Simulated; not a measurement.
What BLYP and CCSD(T) cost for C3H10Se3Si

C3H10Se3Si (SMILES C[Se][SiH]([Se]C)[Se]C) has 17 atoms, and is taken here as neutral and with spin multiplicity 1. A run at the CCSD(T)/def2-TZVPP level (419 basis functions) finished in 69 s, on one NVIDIA H100 GPU and 4 threads of an AMD EPYC 7R13 (Zen 3). Every run below took under five minutes.

Neighbour distances: Si–Se 2.26 to 2.27 Å, C–Se 1.96 Å, Si–H 1.49 Å, C–H 1.09 Å. Single points, computed with an electronic-structure code. Hardware for each run: one NVIDIA H100 GPU and 4 threads of an AMD EPYC 7R13 (Zen 3).

Method     Basis                       Energy (hartree)  Correlation energy (hartree)  HOMO–LUMO gap (eV)  Dipole (D)  Wall time  Notes
BLYP-D4    def2-TZVPP (419 functions)  −7614.70160       –                             4.21                –           2.3 s
revPBE-D4  def2-TZVPP (419 functions)  −7613.99567       –                             4.28                –           3.0 s
B97M-V     def2-TZVPP (419 functions)  −7613.25412       –                             4.80                –           4.0 s
r²SCAN-D4  def2-TZVPP (419 functions)  −7614.51160       –                             4.72                1.54        3.3 s      also forces
BHLYP-D4   def2-TZVPP (419 functions)  −7614.54479       –                             8.04                –           3.6 s
HSE06-D4   def2-TZVPP (419 functions)  −7613.53168       –                             5.42                –           4.9 s
PBE0-D4    def2-TZVPP (419 functions)  −7613.53749       –                             6.18                –           3.0 s
B2PLYP     def2-TZVPP (419 functions)  −7613.26179       –                             –                   –           4.4 s      35 frozen orbitals
MP2        def2-QZVPP (808 functions)  −7610.62045       −2.43433                      –                   –           17 s       35 frozen orbitals
RPA@PBE    def2-TZVPP (419 functions)  −7610.28691       −2.35837                      –                   –           5.5 s      35 frozen orbitals
CCSD(T)    def2-TZVPP (419 functions)  −7609.62713       −1.59695                      –                   –           69 s       35 frozen orbitals

No ratio to BLYP-D4/def2-TZVPP is drawn for the higher levels, because of different settings or a GPU on a shared host.

The CCSD(T)/def2-TZVPP run was launched with:
    dft run in.yaml --threads 4 --pin off --events-out ev --progress --plain --max-ram 46080MiB --backend cuda --devices 0, --max-vram 37GiB

Each time is the wall time of a single run on a shared host, where other jobs can slow it. Other jobs may have used the GPU too. The program was a development build of December 2026, and later builds may differ in speed. Unless noted, its times include a search for a lower state from other starts. The results hold for the settings shown, and need not be converged.
